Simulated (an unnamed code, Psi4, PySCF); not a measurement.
# H2SO4 at 18 levels of theory: results, times and hardware

H2SO4 (SMILES O=S(=O)(O)O) has 7 atoms, and is taken here as neutral and with spin multiplicity 1. A run at the CCSD(T)/def2-SVP level (84 basis functions) took 25 s in the unnamed code, on 1 thread of an Arm Neoverse V1.

Neighbour distances: S–O 1.41 to 1.58 Å, O–H 0.97 Å. Single points, computed with the unnamed code. Settings: def2-SVP (84 functions). Each run used 1 thread of an Arm Neoverse V1.

| Method | Energy (hartree) | Correlation energy (hartree) | HOMO–LUMO gap (eV) | Wall time | Notes |
| --- | --- | --- | --- | --- | --- |
| SVWN5 | −696.38974 | – | 7.21 | 3.6 s |  |
| revPBE | −699.68675 | – | 7.15 | 5.4 s |  |
| r²SCAN | −699.68857 | – | 8.33 | 11 s |  |
| HF | −697.67891 | – | 17.57 | 2.3 s |  |
| HSE06 | −699.38596 | – | 9.15 | 7.5 s |  |
| PBE0 | −699.40516 | – | 9.94 | 6.9 s |  |
| ωB97M-V | −699.74895 | – | 14.00 | 72 s |  |
| PBE-QIDH | −699.18123 | – | – | 10 s | 9 frozen orbitals |
| MP2 | −698.55914 | −0.88023 | – | 2.9 s | 9 frozen orbitals |
| RPA@PBE | −698.90993 | −1.28830 | – | 11 s | 9 frozen orbitals |
| CCSD(T) | −698.59227 | −0.91336 | – | 25 s | 9 frozen orbitals |

At the same numerical settings on the same kind of machine, ωB97M-V took about 20 times as long as SVWN5, PBE-QIDH about 2.8 times and RPA@PBE about 3.1 times. No ratio to SVWN5 is drawn for r²SCAN, MP2 or CCSD(T), since the runs differ in settings. MP2 gives 96 % of the correlation energy of CCSD(T).

The geometry is the same as above. Single points, run with Psi4 1.11. Settings: def2-SVP (84 functions).

| Method | Energy (hartree) | Correlation energy (hartree) | HOMO–LUMO gap (eV) | Dipole (D) | Notes |
| --- | --- | --- | --- | --- | --- |
| PBE | −699.38524 | – | 7.15 | 3.84 |  |
| r²SCAN | −699.68860 | – | 8.33 | 3.99 | also forces |
| HF | −697.67891 | – | 17.57 | 4.41 | also forces |
| ωB97M-V | −699.74895 | – | 14.00 | 4.02 |  |
| DSD-PBEP86 | −698.98910 | – | – | – | 9 frozen orbitals; density fitting for correlation |
| MP2 | −698.55914 | −0.88023 | – | – | 9 frozen orbitals |
| MP3 | −698.55400 | −0.87509 | – | – | 9 frozen orbitals |
| CCSD | −698.56810 | −0.88919 | – | – | 9 frozen orbitals |

MP2 gives 99 % of the correlation energy of CCSD.

Another geometry was used too. Neighbour distances: S–O 1.41 to 1.58 Å, O–H 0.96 Å. Single points, run with PySCF 2.14.0. Settings: def2-SVP (84 functions). Hardware for each run: 1 thread of an Arm Neoverse V1.

| Method | Energy (hartree) | Correlation energy (hartree) | HOMO–LUMO gap (eV) | Dipole (D) | Notes |
| --- | --- | --- | --- | --- | --- |
| PBE | −699.38380 | – | 7.13 | 3.48 |  |
| r²SCAN | −699.68725 | – | 8.26 | 3.62 |  |
| B3LYP | −699.85349 | – | 9.16 | 3.60 |  |
| B2PLYP | −699.45123 | – | – | – | 9 frozen orbitals |
| CCSD(T) | −698.59116 | −0.91264 | – | – | 9 frozen orbitals |

Neighbour distances at the start: S–O 1.42 to 1.59 Å, O–H 0.96 Å. Geometry optimisation, run with the unnamed code. Settings: def2-TZVP (173 functions). PBE0-D4 took 12 s on one NVIDIA H100 GPU and 2 threads of an AMD EPYC 7R13 (Zen 3). Result: energy −699.99292 hartree, dipole 3.24 D.

The CCSD(T)/def2-SVP (unnamed code) run was launched with `dft run molecule.yaml --threads 1 --pin off --max-ram 3480MiB --events-out events.jsonl --progress --plain --runs-dir runs`.

Times are wall-clock times, each measured once on a shared host, where other jobs can slow it. Other jobs may have used the GPU too. The unnamed code was a development build of December 2026, and later builds may differ in speed. Unless noted, its times include a search for a lower state from other starts. The results hold for the settings shown, and need not be converged.
